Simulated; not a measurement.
# How long does PBE0 take for AlN2H5ClF?

AlN2H5ClF has 10 atoms, and is taken here as neutral and with spin multiplicity 1. A geometry optimisation at the PBE0/def2-SVP level (103 basis functions) took 36 s, on 2 threads of an Intel Xeon 6975P-C (Granite Rapids). Every run below took under a minute.

Neighbour distances at the start: Al–Cl 2.10 Å, Al–N 1.76 to 1.87 Å, F–H 0.93 Å, N–H 1.01 to 1.02 Å. No bond of normal length joins AlN2H4Cl and HF, which come within 2.25 Å. Geometry optimisation, computed with an electronic-structure code. Settings: def2-SVP (103 functions). PBE0 took 36 s on 2 threads of an Intel Xeon 6975P-C (Granite Rapids). Result: energy −914.34763 hartree, dipole 5.52 D.

Neighbour distances at the start: Al–Cl 2.20 Å, Al–N 1.76 Å, F–H 0.93 Å, N–H 1.01 to 1.02 Å. No bond of normal length joins AlN2H4Cl and HF, which come within 2.56 Å. Geometry optimisation, computed with an electronic-structure code. Settings: def2-SVP (103 functions). r²SCAN-D4 took 27 s on 4 threads of an Arm Neoverse V1. Result: energy −914.60808 hartree, dipole 1.24 D.

The PBE0 run was launched with `dft run input.yaml --threads 2 --pin off --max-ram 3072MiB --backend cpu --events-out ev --progress --plain --runs-dir out`.

Times are wall-clock times, each measured once on a shared host, where other jobs can slow it. The times of the program are those of a development build of December 2026. Unless noted, its times include a search for a lower state from other starts. Results belong to these settings; their convergence is not shown here.
